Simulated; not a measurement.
# The cost of calculations on CsVN2

The system is a crystal of composition CsVN2. A run at the HSE06 level (8 atoms, 4×4×4 k mesh) finished in 1.9 min, on 4 threads of an Arm Neoverse V1. Every run below took under five minutes.

Cell: 8 atoms, space group Fd-3m, edges of 5.881 Å, angles of 60°, 17.97 Å³ per atom. Single points with forces and stress, run with an electronic-structure code. Settings: no spin polarisation.
- PBE (plane waves to 420 eV with PAW; 6×6×6 mesh; also bands on a path): 4.3 s on 4 threads of an Arm Neoverse V1; gap 0.59 eV, pressure 2.4 GPa
- r²SCAN (plane waves to 500 eV with PAW; 4×4×4 mesh): 5.8 s on 2 threads of an Arm Neoverse V1; gap 0.74 eV, pressure 0.0 GPa
- HSE06 (plane waves to 420 eV with PAW; 4×4×4 mesh; also bands on a path and fields on a grid): 1.9 min on 4 threads of an Arm Neoverse V1; gap 1.25 eV, pressure −1.8 GPa
- PBE0 (plane waves to 420 eV with PAW; 4×4×4 mesh; also bands on a path and fields on a grid): 1.9 min on 4 threads of an Arm Neoverse V1; gap 1.89 eV, pressure −2.0 GPa

No ratio to PBE is drawn for r²SCAN, HSE06 or PBE0, since the runs differ in hardware or settings.

Starting cell: 8 atoms, space group Fd-3m, edges of 5.923 Å, angles of 60°, 18.37 Å³ per atom. Relaxation of cell and atoms, run with an electronic-structure code. Settings: plane waves to 500 eV with PAW; a 6×6×6 k mesh; no spin polarisation. r²SCAN took 15 s on 4 threads of an Arm Neoverse V1. Result: relaxed volume 17.97 Å³/atom, gap 0.77 eV.

The HSE06 run was launched with `dft run input.yaml --threads 4 --pin off --max-ram 5529MiB --backend cpu --events-out ev --progress --plain --runs-dir out`.

Each time is the wall time of a single run on a host shared with other jobs, which makes it rough. The program was a development build of December 2026, and later builds may differ in speed. Gaps are read on the k mesh, which can miss the band edges. The results hold for the settings shown, and need not be converged.
